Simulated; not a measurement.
# Al4H7 at 3 levels of theory: results, times and hardware

Al4H7 has 11 atoms, and is taken here with a charge of −1 and with spin multiplicity 3, which need not be its ground state. A run at the PBE0-D4/def2-TZVPD level (235 basis functions) took 17 s, on 4 threads of an Arm Neoverse N1. Every run below took under a minute.

Neighbour distances: Al–Al 2.47 to 2.64 Å, Al–H 1.62 to 1.89 Å. Single points, run with an electronic-structure code. Settings: def2-TZVPD (235 functions); unrestricted; no search from other starts. Each run used 4 threads of an Arm Neoverse N1.

| Method | Energy (hartree) | Wall time | Notes |
| --- | --- | --- | --- |
| PBE-D4 | −973.36257 | 9.0 s | started from an earlier run |
| r²SCAN-D4 | −973.80543 | 20 s | started from an earlier run |
| PBE0-D4 | −973.45584 | 17 s |  |

No ratio to PBE-D4 is drawn for r²SCAN-D4 or PBE0-D4, because of different settings or a start from an earlier run.

The PBE0-D4 run was launched with `dft run in.yaml --threads 4 --pin off --events-out ev --progress --plain --max-ram 3916MiB`.

Times are wall-clock times, each measured once on a shared host, where other jobs can slow it. The program was a development build of December 2026, and later builds may differ in speed. Results belong to these settings; their convergence is not shown here.
